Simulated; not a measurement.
# How long does CCSD(T) take for Si3?

Si3 has 3 atoms, and is taken here as neutral and with spin multiplicity 1. A run at the CCSD(T)/def2-TZVPP level (126 basis functions) finished in 2.9 s, on 2 threads of an Arm Neoverse V2, building on an earlier run. Every run below took under ten seconds.

Neighbour distances: Si–Si 2.19 Å. Single points, run with an electronic-structure code. Each one ran with 2 threads of an Arm Neoverse V2.

| Method | Basis | Energy (hartree) | Correlation energy (hartree) | HOMO–LUMO gap (eV) | Wall time | Notes |
| --- | --- | --- | --- | --- | --- | --- |
| PBE | def2-mTZVP (66 functions) | −867.93495 | – | – | 0.50 s |  |
| revPBE-D4 | def2-TZVP (111 functions) | −868.22903 | – | 1.12 | 0.75 s | no search from other starts; started from an earlier run |
| r²SCAN-D4 | def2-TZVP (111 functions) | −868.29919 | – | 1.27 | 1.9 s | no search from other starts; started from an earlier run |
| HF | def2-TZVP (111 functions) | −866.67845 | – | 7.29 | 0.50 s | no search from other starts; started from an earlier run |
| B3LYP-D4 | def2-TZVP (111 functions) | −868.44358 | – | 2.36 | 0.95 s | no search from other starts; started from an earlier run |
| HSE06-D4 | def2-TZVP (111 functions) | −868.00280 | – | 1.91 | 1.1 s | no search from other starts; started from an earlier run |
| ωB97X-V | def2-TZVP (111 functions) | −868.21463 | – | 6.63 | 3.0 s | no search from other starts; started from an earlier run |
| PBE-QIDH | def2-TZVP (111 functions) | −867.74386 | – | – | 1.9 s | 15 frozen orbitals; no search from other starts; started from an earlier run |
| MP2 | def2-TZVP (111 functions) | −866.98572 | −0.30726 | – | 0.65 s | 15 frozen orbitals; no search from other starts; started from an earlier run |
| RPA@PBE | def2-TZVP (111 functions) | −867.18842 | −0.54919 | – | 1.6 s | 15 frozen orbitals; no search from other starts; started from an earlier run |
| CCSD(T) | def2-TZVPP (126 functions) | −867.04257 | −0.36399 | – | 2.9 s | 15 frozen orbitals; no search from other starts; started from an earlier run |

No ratio to PBE/def2-mTZVP is drawn for the higher levels, since the runs differ in settings.

The CCSD(T)/def2-TZVPP run was launched with `dft run in.yaml --threads 2 --pin off --events-out ev --progress --plain --max-ram 4352MiB`.

Times are wall-clock times, each measured once on a shared host, where other jobs can slow it. The program was a development build of December 2026, and later builds may differ in speed. Unless noted, its times include a search for a lower state from other starts. The results hold for the settings shown, and need not be converged.
